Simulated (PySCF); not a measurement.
# Timings for C3H14OSi3: KT3 and PBE0

C3H14OSi3 (SMILES CC(C)[SiH]([SiH3])O[SiH3]) has 21 atoms, and is taken here as neutral and with spin multiplicity 1. An NMR calculation at the PBE0/pcSseg-1 level (210 basis functions) took 29 s in PySCF, on 1 thread of an Arm Neoverse V2. Every run below took under a minute.

Neighbour distances include: Si–Si 2.35 Å, Si–O 1.65 to 1.67 Å, Si–C 1.89 Å, C–C 1.53 Å. NMR calculations, computed with PySCF 2.14.0 (with in-house routines). Settings: pcSseg-1 (210 functions); density fitting. Hardware for each run: 1 thread of an Arm Neoverse V2.
- KT3: 42 s; mean C shielding 162.5 ppm, mean H shielding 28.65 ppm, HOMO–LUMO gap 5.49 eV
- PBE0 (continuum solvent, methanol): 29 s; mean C shielding 166.7 ppm, mean H shielding 28.57 ppm, HOMO–LUMO gap 7.42 eV

No ratio is drawn from the two times, since the runs differ in settings.

Each time is the wall time of a single run on a host shared with other jobs, which makes it rough. The results hold for the settings shown, and need not be converged.
